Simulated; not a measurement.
# What LDA and CCSD(T) cost for C10H9N

C10H9N (SMILES Cc1ccc2ccccc2n1) has 20 atoms, and is taken here as neutral and with spin multiplicity 1. A run at the CCSD(T)/def2-TZVPP level (467 basis functions) needed 64 s, on one NVIDIA H100 GPU and 4 threads of an AMD EPYC 7R13 (Zen 3). Every run below took under five minutes.

Neighbour distances: C–N 1.31 to 1.36 Å, C–C 1.36 to 1.50 Å, C–H 1.08 to 1.09 Å. Single points, computed with an electronic-structure code. Hardware for each run: one NVIDIA H100 GPU and 4 threads of an AMD EPYC 7R13 (Zen 3).

| Method | Basis | Energy (hartree) | Correlation energy (hartree) | HOMO–LUMO gap (eV) | Dipole (D) | Wall time | Notes |
| --- | --- | --- | --- | --- | --- | --- | --- |
| LDA | def2-TZVPP (467 functions) | −437.41674 | – | 3.41 | – | 2.6 s |  |
| revPBE-D4 | def2-TZVPP (467 functions) | −441.35941 | – | 3.55 | – | 2.4 s |  |
| B97M-V | def2-TZVPP (467 functions) | −441.43223 | – | 3.88 | – | 3.2 s |  |
| r²SCAN-D4 | def2-TZVPP (467 functions) | −441.16178 | – | 3.83 | 1.71 | 3.3 s | also forces |
| HSE06-D4 | def2-TZVPP (467 functions) | −440.87610 | – | 4.55 | – | 2.7 s |  |
| PBE0-D4 | def2-TZVPP (467 functions) | −440.90189 | – | 5.30 | – | 2.7 s |  |
| r²SCAN0-D4 | def2-TZVPP (467 functions) | −441.11177 | – | 5.46 | – | 3.2 s |  |
| PBE-QIDH | def2-TZVPP (467 functions) | −440.80758 | – | – | – | 9.0 s | 11 frozen orbitals |
| MP2 | def2-QZVPP (897 functions) | −440.44509 | −1.88344 | – | – | 16 s | 11 frozen orbitals |
| RPA@PBE | def2-TZVPP (467 functions) | −441.23007 | −2.78227 | – | – | 4.5 s | 11 frozen orbitals |
| CCSD(T) | def2-TZVPP (467 functions) | −440.44158 | −1.89797 | – | – | 64 s | 11 frozen orbitals |

No ratio to LDA/def2-TZVPP is drawn for the higher levels, because of different settings or a GPU on a shared host.

The CCSD(T)/def2-TZVPP run was launched with `dft run in.yaml --threads 4 --pin off --events-out ev --progress --plain --max-ram 46080MiB --backend cuda --devices 0, --max-vram 37GiB`.

Each time is the wall time of a single run on a shared host, where other jobs can slow it. Other jobs may have used the GPU too. The program was a development build of December 2026, and later builds may differ in speed. Unless noted, its times include a search for a lower state from other starts. The results hold for the settings shown, and need not be converged.
